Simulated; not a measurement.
# What PBE and CCSD(T) cost for C2H7Si

C2H7Si has 10 atoms, and is taken here with a charge of −1 and with spin multiplicity 1. A run at the CCSD(T)/def2-TZVPPD level (241 basis functions) needed 5.5 min, on 2 threads of an Intel Xeon Platinum 8259CL (Cascade Lake). Every run below took under ten minutes.

Neighbour distances: Si–C 1.86 to 2.00 Å, C–C 1.57 Å, Si–H 1.52 to 1.60 Å, C–H 1.09 to 1.10 Å. Single points, run with an electronic-structure code. Settings: def2-TZVPPD (241 functions). Hardware for each run: 2 threads of an Intel Xeon Platinum 8259CL (Cascade Lake).

| Method | Energy (hartree) | Correlation energy (hartree) | HOMO–LUMO gap (eV) | Wall time | Notes |
| --- | --- | --- | --- | --- | --- |
| PBE-D4 | −369.63139 | – | – | 4.6 s |  |
| r²SCAN-D4 | −369.81428 | – | – | 6.0 s |  |
| B3LYP-D4 | −369.93604 | – | – | 6.0 s |  |
| PBE0-D4 | −369.67372 | – | 3.83 | 6.0 s |  |
| ωB97M-V | −369.81221 | – | – | 14 s |  |
| CCSD(T) | −369.26459 | −0.58136 | – | 5.5 min | 7 frozen orbitals |

On like hardware and at like settings, r²SCAN-D4 took about 1.3 times as long as PBE-D4, ωB97M-V about 3.0 times and CCSD(T) about 71 times. The highest filled level lies above zero in at least one run, where the extra charge is then held only by the finite basis.

The CCSD(T) run was launched with `dft run in.yaml --threads 2 --pin off --events-out ev --progress --plain --max-ram 4352MiB`.

Each time is the wall time of a single run on a shared host, where other jobs can slow it. The program was a development build of December 2026, and later builds may differ in speed. Unless noted, its times include a search for a lower state from other starts. The results hold for the settings shown, and need not be converged.
